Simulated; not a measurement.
Timings for Si46PO96: PBE, HSE06 and more

The system is a supercell of composition Si46PO96 with a charge of −3 per cell. A run at the HSE06 level (143 atoms, 1×1×1 k mesh) needed 2.7 min, on 8 threads of an AMD EPYC 9R45 (Zen 5), building on an earlier run. Every run below took under five minutes.

Cell: 143 atoms, edges of 11.362, 14.372 and 14.189 Å, angles of 90°, 90° and 108.4°, 15.37 Å³ per atom. Single points with forces, computed with an electronic-structure code. Settings: a 1×1×1 k mesh; no spin polarisation. Hardware for each run: 8 threads of an AMD EPYC 9R45 (Zen 5).

Method  Basis                         Gap (eV)  Largest force (eV/Å)  Wall time  Notes
PBE     PAW (an earlier set), 420 eV  2.72      0.017                 4.6 s      started from an earlier run
r²SCAN  PAW (an earlier set), 500 eV  3.21      0.861                 17 s
HSE06   PAW (an earlier set), 420 eV  4.27      1.174                 2.7 min    started from an earlier run; also populations and analysis of states

No ratio to PBE is drawn for r²SCAN or HSE06, since the runs differ in settings. From PBE to HSE06 the gap goes from 2.72 to 4.27 eV.

The HSE06 run was launched with:
    dft run input.yaml --threads 8 --pin off --max-ram 19783MiB --backend cpu --events-out ev --progress --plain --runs-dir out

Times are wall-clock times, each measured once on a host shared with other jobs, which makes it rough. The program was a development build of December 2026, and later builds may differ in speed. Gaps lie between the cell's highest filled and lowest empty level on the k mesh. The results hold for the settings shown, and need not be converged.
